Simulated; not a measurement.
# Timings for CH3Si2: HF and r²SCAN

CH3Si2 (SMILES [CH2-][SiH]=[Si]) has 6 atoms, and is taken here with a charge of −1 and with spin multiplicity 3, which need not be its ground state. A run at the r²SCAN-D4/def2-SVPD level (92 basis functions) took 2.6 s, on 1 thread of an Intel Xeon 6975P-C (Granite Rapids). Every run below took under ten seconds.

Neighbour distances: Si–Si 2.16 Å, Si–C 1.78 Å, Si–H 1.58 Å, C–H 1.09 Å. Single points, computed with an electronic-structure code. Settings: unrestricted. Hardware for each run: 1 thread of an Intel Xeon 6975P-C (Granite Rapids).
- r²SCAN-D4 (def2-SVPD, 92 functions; no search from other starts): 2.6 s; energy −618.54200 hartree
- HF (STO-3G, 26 functions): 0.20 s; energy −610.01853 hartree

No cost ratio is given, since the runs differ in settings. The highest filled level lies above zero in at least one run, where the extra charge is then held only by the finite basis. ⟨S²⟩ of the unrestricted determinant reaches 2.45, against 2.00 for a pure spin state.

The r²SCAN-D4/def2-SVPD run was launched with `dft run input.yaml --threads 1 --pin off --max-ram 2610MiB --events-out events.jsonl --progress --plain --runs-dir runs`.

Times are wall-clock times, each measured once on a shared host, where other jobs can slow it. The program was a development build of December 2026, and later builds may differ in speed. Unless noted, its times include a search for a lower state from other starts. Results belong to these settings; their convergence is not shown here.
